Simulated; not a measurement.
# What PBE and PBE0 cost for C10H15F3Ti

C10H15F3Ti has 29 atoms, and is taken here as neutral and with spin multiplicity 3, which need not be its ground state. A run at the PBE0-D4/def2-SVP level (288 basis functions) took 2.3 min, on 4 threads of an Arm Neoverse V1. Every run below took under five minutes.

Neighbour distances: Ti–F 1.78 to 1.79 Å, Ti–C 2.35 to 2.38 Å, C–C 1.43 to 1.50 Å, C–H 1.11 Å. Single points, run with an electronic-structure code. Settings: def2-SVP (288 functions); unrestricted; no search from other starts. Each run used 4 threads of an Arm Neoverse V1.

| Method | Energy (hartree) | Wall time | Notes |
| --- | --- | --- | --- |
| PBE-D4 | −1537.63729 | 70 s | started from an earlier run |
| r²SCAN-D4 | −1538.26400 | 2.9 min | started from an earlier run |
| PBE0-D4 | −1537.70368 | 2.3 min |  |

No ratio to PBE-D4 is drawn for r²SCAN-D4 or PBE0-D4, because of different settings or a start from an earlier run.

The PBE0-D4 run was launched with `dft run in.yaml --threads 4 --pin off --events-out ev --progress --plain --max-ram 6963MiB`.

Times are wall-clock times, each measured once on a host shared with other jobs, which makes it rough. The times of the program are those of a development build of December 2026. Results belong to these settings; their convergence is not shown here.
